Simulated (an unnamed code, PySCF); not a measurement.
What r²SCAN and CCSD(T) cost for C6H5NOS

C6H5NOS (SMILES O=Cc1cc(S)ccn1) has 14 atoms, and is taken here as neutral and with spin multiplicity 1. A run at the CCSD(T)/def2-SVP level (155 basis functions) finished in 27 s in the unnamed code, on 2 threads of an Intel Xeon 6975P-C (Granite Rapids).

Neighbour distances include: C–S 1.77 Å, C–O 1.21 Å, C–N 1.33 to 1.34 Å, C–C 1.40 to 1.50 Å. Single points, computed with the unnamed code. Each one ran with 2 threads of an Intel Xeon 6975P-C (Granite Rapids).

Method   Basis                       Energy (hartree)  Correlation energy (hartree)  Wall time  Notes
MP2      def2-TZVPP (360 functions)  −758.62657        −1.53084                      15 s       13 frozen orbitals
CCSD(T)  def2-SVP (155 functions)    −757.89084        −1.33936                      27 s       13 frozen orbitals

No ratio is drawn from the two times, since the runs differ in settings.

Another geometry was used too. Neighbour distances include: C–S 1.76 Å, C–O 1.20 Å, C–N 1.32 to 1.33 Å, C–C 1.39 to 1.48 Å. NMR calculation, computed with PySCF 2.14.0 (with in-house routines). Settings: pcSseg-1 (185 functions); density fitting; PBE0. Result: mean C shielding 33.0 ppm, mean H shielding 24.08 ppm, HOMO–LUMO gap 5.10 eV.

Neighbour distances include: C–S 1.76 Å, C–O 1.20 Å, C–N 1.32 to 1.33 Å, C–C 1.39 to 1.48 Å. Single point, computed with the unnamed code. Settings: def2-SVP (155 functions); no search from other starts. r²SCAN-D4 took 2.7 s on 2 threads of an Intel Xeon 6975P-C (Granite Rapids). Result: energy −759.18775 hartree, HOMO–LUMO gap 3.22 eV.

The CCSD(T)/def2-SVP run was launched with:
    dft run input.yaml --threads 2 --pin off --max-ram 5220MiB --events-out events.jsonl --progress --plain --runs-dir runs

Each time is the wall time of a single run on a shared host, where other jobs can slow it. The times of the unnamed code are those of a development build of December 2026. Unless noted, its times include a search for a lower state from other starts. The results hold for the settings shown, and need not be converged.
